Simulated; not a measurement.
# PtPd4: results and run times by method

The system is a crystal of composition PtPd4. A run at the r²SCAN level (5 atoms, 12×12×12 k mesh) finished in 2.6 min, on 1 thread of an Intel Xeon Platinum 8488C (Sapphire Rapids).

Cell: 5 atoms, space group R-3m, edges of 11.620 Å, angles of 13.7°, 15.39 Å³ per atom. Single points with forces, stress, bands on a path, DOS, Bader charges and populations, run with an electronic-structure code. Settings: a 12×12×12 k mesh; no spin polarisation. Hardware for each run: 1 thread of an Intel Xeon Platinum 8488C (Sapphire Rapids).

| Method | Basis | Gap (eV) | Pressure (GPa) | Largest force (eV/Å) | Wall time | Notes |
| --- | --- | --- | --- | --- | --- | --- |
| PBE | PAW, 420 eV | none | 0.0 | 0.000 | 94 s | also fields on a grid |
| r²SCAN | PAW, 500 eV | none | −4.8 | 0.006 | 2.6 min |  |

No cost ratio is given, since the runs differ in settings.

The r²SCAN run was launched with `dft run input.yaml --threads 1 --pin off --max-ram 2560MiB --backend cpu --events-out ev --progress --plain --runs-dir out`.

Times are wall-clock times, each measured once on a shared host, where other jobs can slow it. The times of the program are those of a development build of December 2026. Results belong to these settings; their convergence is not shown here.
